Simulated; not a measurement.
TeO2F2 at 3 levels of theory: results, times and hardware

TeO2F2 has 5 atoms, and is taken here with a charge of −1 and with spin multiplicity 2. A run at the PBE0-D4/def2-TZVPD level (219 basis functions) took 6.5 s, on 4 threads of an Arm Neoverse V2, building on an earlier run. Every run below took under ten seconds.

Neighbour distances: Te–F 1.91 Å, Te–O 1.81 Å. Single points, computed with an electronic-structure code. Settings: def2-TZVPD (219 functions); unrestricted; no search from other starts; core potential; started from an earlier run. Hardware for each run: 4 threads of an Arm Neoverse V2.

Method     Energy (hartree)  Wall time
PBE-D4     −618.01862        3.7 s
r²SCAN-D4  −618.29421        8.0 s
PBE0-D4    −617.99229        6.5 s

No ratio to PBE-D4 is drawn for r²SCAN-D4 or PBE0-D4, because of a start from an earlier run. The highest filled level lies above zero in at least one run, where the extra charge is then held only by the finite basis.

The PBE0-D4 run was launched with:
    dft run in.yaml --threads 4 --pin off --events-out ev --progress --plain --max-ram 3916MiB

Each time is the wall time of a single run on a shared host, where other jobs can slow it. The program was a development build of December 2026, and later builds may differ in speed. The results hold for the settings shown, and need not be converged.
